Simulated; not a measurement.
# Timings for C2H2BrI: LDA, CCSD(T) and more

C2H2BrI (SMILES BrC=CI) has 6 atoms, and is taken here as neutral and with spin multiplicity 1. A run at the CCSD(T)/def2-TZVPP level (188 basis functions) took 49 s, on 4 threads of an Intel Xeon at 2.6 GHz.

Neighbour distances: C–I 2.07 Å, C–Br 1.88 Å, C–C 1.32 Å, C–H 1.08 Å. Single points, computed with an electronic-structure code. Settings: core potential. Each one ran with 4 threads of an Intel Xeon at 2.6 GHz.

| Method | Basis | Energy (hartree) | Correlation energy (hartree) | HOMO–LUMO gap (eV) | Dipole (D) | Wall time | Notes |
| --- | --- | --- | --- | --- | --- | --- | --- |
| LDA | def2-TZVPP (188 functions) | −2944.58816 | – | 3.84 | – | 0.85 s |  |
| revPBE-D4 | def2-TZVPP (188 functions) | −2949.09759 | – | 3.90 | – | 1.2 s |  |
| B97M-V | def2-TZVPP (188 functions) | −2948.80321 | – | 4.43 | – | 4.8 s |  |
| r²SCAN-D4 | def2-TZVPP (188 functions) | −2949.33388 | – | 4.29 | 0.25 | 2.7 s | also forces |
| HSE06-D4 | def2-TZVPP (188 functions) | −2948.90267 | – | 5.12 | – | 2.2 s |  |
| PBE0-D4 | def2-TZVPP (188 functions) | −2948.90431 | – | 5.88 | – | 2.0 s |  |
| r²SCANh-D4 | def2-TZVPP (188 functions) | −2949.31849 | – | 5.03 | – | 2.8 s |  |
| PBE-QIDH | def2-TZVPP (188 functions) | −2948.42330 | – | – | – | 3.7 s | 15 frozen orbitals |
| MP2 | def2-QZVPP (345 functions) | −2947.62813 | −1.60279 | – | – | 13 s | 15 frozen orbitals |
| RPA@PBE | def2-TZVPP (188 functions) | −2947.46051 | −1.53554 | – | – | 3.2 s | 15 frozen orbitals |
| CCSD(T) | def2-TZVPP (188 functions) | −2947.08864 | −1.11735 | – | – | 49 s | 15 frozen orbitals |

On like hardware and at like settings, PBE-QIDH/def2-TZVPP took about 3.0 times as long as revPBE-D4/def2-TZVPP, RPA@PBE/def2-TZVPP about 2.6 times and CCSD(T)/def2-TZVPP about 39 times. No ratio to revPBE-D4/def2-TZVPP is drawn for r²SCAN-D4/def2-TZVPP or MP2/def2-QZVPP, since the runs differ in settings.

The CCSD(T)/def2-TZVPP run was launched with `dft run in.yaml --threads 4 --pin off --events-out ev --progress --plain --max-ram 10444MiB`.

Each time is the wall time of a single run on a host shared with other jobs, which makes it rough. The times of the program are those of a development build of December 2026. Unless noted, its times include a search for a lower state from other starts. Results belong to these settings; their convergence is not shown here.
